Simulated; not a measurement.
# How long does CCSD(T) take for CH2GeN?

CH2GeN (SMILES [C-]#[N+][GeH2-]) has 5 atoms, and is taken here with a charge of −1 and with spin multiplicity 1. A run at the CCSD(T)/def2-TZVPPD level (162 basis functions) needed 38 s, on 2 threads of an Arm Neoverse V1. Every run below took under a minute.

Neighbour distances: Ge–N 1.99 Å, C–N 1.18 Å, Ge–H 1.60 Å. Single points, computed with an electronic-structure code. Each run used 2 threads of an Arm Neoverse V1.
- PBE0 (def2-TZVPD, 146 functions; also forces): 2.4 s; energy −2170.73230 hartree, HOMO–LUMO gap 5.28 eV
- CCSD(T) (def2-TZVPPD, 162 functions; 11 frozen orbitals): 38 s; energy −2169.52974 hartree, correlation energy −0.64158 hartree

No cost ratio is given, since the runs differ in settings.

Another geometry was used too. Neighbour distances: Ge–N 1.91 Å, C–N 1.17 Å, Ge–H 1.74 Å. Single point, computed with an electronic-structure code. Settings: def2-SVPD (94 functions); no search from other starts. r²SCAN-D4 took 1.2 s on 2 threads of an Arm Neoverse V1. Result: energy −2170.67421 hartree.

The CCSD(T)/def2-TZVPPD run was launched with `dft run input.yaml --threads 2 --pin off --max-ram 4350MiB --events-out events.jsonl --progress --plain --runs-dir runs`.

Each time is the wall time of a single run on a host shared with other jobs, which makes it rough. The program was a development build of December 2026, and later builds may differ in speed. Unless noted, its times include a search for a lower state from other starts. The results hold for the settings shown, and need not be converged.
